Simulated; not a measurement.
# The cost of calculations on Al6As

Al6As has 7 atoms, and is taken here with a charge of −1 and with spin multiplicity 3, which need not be its ground state. A run at the PBE0-D4/def2-TZVPD level (312 basis functions) finished in 39 s, on 4 threads of an Arm Neoverse V2. Every run below took under a minute.

Neighbour distances: Al–As 2.44 to 2.57 Å, Al–Al 2.56 to 3.01 Å. Single points, computed with an electronic-structure code. Settings: def2-TZVPD (312 functions); unrestricted; no search from other starts. Each one ran with 4 threads of an Arm Neoverse V2.

| Method | Energy (hartree) | Wall time | Notes |
| --- | --- | --- | --- |
| PBE-D4 | −3689.53767 | 17 s | started from an earlier run |
| PBE0-D4 | −3689.71192 | 39 s |  |

No cost ratio is given, since the runs differ in settings.

The PBE0-D4 run was launched with `dft run in.yaml --threads 4 --pin off --events-out ev --progress --plain --max-ram 4787MiB`.

Times are wall-clock times, each measured once on a host shared with other jobs, which makes it rough. The program was a development build of December 2026, and later builds may differ in speed. Results belong to these settings; their convergence is not shown here.
